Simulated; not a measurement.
# The cost of calculations on InAlSiH3O

InAlSiH3O (SMILES [SiH2][AlH][O][In]) has 7 atoms, and is taken here as neutral and with spin multiplicity 2. A run at the CCSD(T)/def2-SVP level (91 basis functions) took 18 s, on 2 threads of an Arm Neoverse V2. Every run below took under a minute.

Neighbour distances include: In–O 2.04 Å, Al–Si 2.39 Å, Al–O 1.69 Å, Si–H 1.50 Å. Single points, computed with an electronic-structure code. Settings: unrestricted; core potential. Each run used 2 threads of an Arm Neoverse V2.
- PBE0 (def2-TZVPD, 209 functions; also forces): 16 s; energy −798.86794 hartree, dipole 2.85 D
- MP2 (def2-TZVPP, 207 functions; 15 frozen orbitals): 16 s; energy −797.47751 hartree, correlation energy −0.68807 hartree
- CCSD(T) (def2-SVP, 91 functions; 15 frozen orbitals): 18 s; energy −796.95339 hartree, correlation energy −0.45157 hartree

No ratio to PBE0/def2-TZVPD is drawn for MP2/def2-TZVPP or CCSD(T)/def2-SVP, since the runs differ in settings.

Another geometry was used too. Neighbour distances include: In–O 2.04 Å, Al–Si 2.38 Å, Al–O 1.66 Å, Si–H 1.49 Å. Single point, computed with an electronic-structure code. Settings: def2-SVP (91 functions); unrestricted; no search from other starts; core potential. r²SCAN-D4 took 3.6 s on 2 threads of an Arm Neoverse V2. Result: energy −798.87662 hartree.

The CCSD(T)/def2-SVP run was launched with `dft run input.yaml --threads 2 --pin off --max-ram 4350MiB --events-out events.jsonl --progress --plain --runs-dir runs`.

Each time is the wall time of a single run on a host shared with other jobs, which makes it rough. The times of the program are those of a development build of December 2026. Unless noted, its times include a search for a lower state from other starts. The results hold for the settings shown, and need not be converged.
